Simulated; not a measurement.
# Timings for Ba4ZrTi3O12: PBE, r²SCAN and more

The system is a crystal of composition Ba4ZrTi3O12. A relaxation of cell and atoms at the r²SCAN level (20 atoms, 4×4×4 k mesh) finished in 2.6 min, on 4 threads of an Intel Xeon at 2.7 GHz. Every run below took under five minutes.

Starting cell: 20 atoms, space group Cmmm, edges of 5.740, 7.030 and 7.030 Å, angles of 109.5°, 90° and 90°, 13.37 Å³ per atom. Relaxations of cell and atoms, run with an electronic-structure code. Settings: a 4×4×4 k mesh; no spin polarisation.

| Method | Basis | Relaxed volume (Å³/atom) | Gap (eV) | Wall time | Hardware |
| --- | --- | --- | --- | --- | --- |
| PBE | PAW, 420 eV | 13.49 | 2.01 | 3.7 min | 4 threads, AMD EPYC 7571 |
| PBEsol | PAW, 420 eV | 13.02 | 2.04 | 50 s | 4 threads, Intel Xeon 6975P-C (Granite Rapids) |
| r²SCAN | PAW, 500 eV | 13.25 | 2.43 | 2.6 min | 4 threads, Intel Xeon at 2.7 GHz |

No ratio to PBE is drawn for r²SCAN, since the runs differ in hardware and settings.

The r²SCAN run was launched with `dft run input.yaml --threads 4 --pin off --max-ram 10240MiB --backend cpu --events-out ev --progress --plain --runs-dir out`.

Times are wall-clock times, each measured once on a shared host, where other jobs can slow it. The program was a development build of December 2026, and later builds may differ in speed. Gaps are read on the k mesh, which can miss the band edges. The results hold for the settings shown, and need not be converged.
